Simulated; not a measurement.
NiGe63 at 2 levels of theory: results, times and hardware

The system is a supercell of composition NiGe63 with a charge of +1 per cell. A run at the HSE06 level (64 atoms, 1×1×1 shifted k mesh) took 3.8 min, on one NVIDIA GB300 GPU and 8 threads of an Arm Neoverse V2.

Cell: 64 atoms, edges of 11.351 Å, angles of 90°, 22.85 Å³ per atom. Single point with forces, populations and analysis of states, run with an electronic-structure code. Settings: plane waves to 420 eV with PAW; a 1×1×1 shifted k mesh; spin-polarised; symmetry off. HSE06 took 3.8 min on one NVIDIA GB300 GPU and 8 threads of an Arm Neoverse V2. Result: largest force 0.525 eV/Å.

At one k point in this cell, the results of HSE06 may be off. The forces show that the atoms are well away from equilibrium.

Starting cell: 64 atoms, edges of 11.351 Å, angles of 90°, 22.85 Å³ per atom. Its atoms' positions may differ from those above. Relaxation of the atoms, computed with an electronic-structure code. Further output: populations. Settings: plane waves to 420 eV with PAW; a 1×1×1 shifted k mesh; spin-polarised; symmetry off. PBEsol took 27 s on one NVIDIA GB300 GPU and 8 threads of an Arm Neoverse V2. Result: gap 0.01 eV, net moment 0.77 μB.

The HSE06 run was launched with:
    dft run in.yaml --threads 8 --pin off --max-ram 118750MiB --runs-dir r --events-out ev --progress --plain --backend cuda --devices 0,

Each time is the wall time of a single run on a host shared with other jobs, which makes it rough. Other jobs may have used the GPU too. The program was a development build of December 2026, and later builds may differ in speed. With spin, its times can include a search for a lower state. Gaps lie between the cell's highest filled and lowest empty level on the k mesh. The results hold for the settings shown, and need not be converged.
